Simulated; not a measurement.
C5H4FOS: results and run times by method

C5H4FOS (SMILES Oc1cccc(F)[s+]1) has 12 atoms, and is taken here with a charge of +1 and with spin multiplicity 1. A run at the CCSD(T)/def2-SVP level (136 basis functions) finished in 27 s, on 4 threads of an Arm Neoverse V1.

Neighbour distances include: C–S 1.74 to 1.75 Å, C–F 1.31 Å, C–O 1.32 Å, C–C 1.38 to 1.41 Å. Single points, run with an electronic-structure code. Each one ran with 4 threads of an Arm Neoverse V1.

Method   Basis                       Energy (hartree)  Correlation energy (hartree)  Wall time  Notes
MP2      def2-TZVPP (315 functions)  −764.79456        −1.41388                      9.0 s      12 frozen orbitals
CCSD(T)  def2-SVP (136 functions)    −764.02123        −1.21701                      27 s       12 frozen orbitals

No cost ratio is given, since the runs differ in settings.

Another geometry was used too. Neighbour distances include: C–S 1.73 Å, C–F 1.31 Å, C–O 1.31 Å, C–C 1.37 to 1.39 Å. Single point, computed with an electronic-structure code. Settings: def2-SVP (136 functions); no search from other starts. r²SCAN-D4 took 2.0 s on 4 threads of an Arm Neoverse V1. Result: energy −765.29645 hartree.

The CCSD(T)/def2-SVP run was launched with:
    dft run input.yaml --threads 4 --pin off --max-ram 7830MiB --events-out events.jsonl --progress --plain --runs-dir runs

Each time is the wall time of a single run on a host shared with other jobs, which makes it rough. The program was a development build of December 2026, and later builds may differ in speed. Unless noted, its times include a search for a lower state from other starts. Results belong to these settings; their convergence is not shown here.
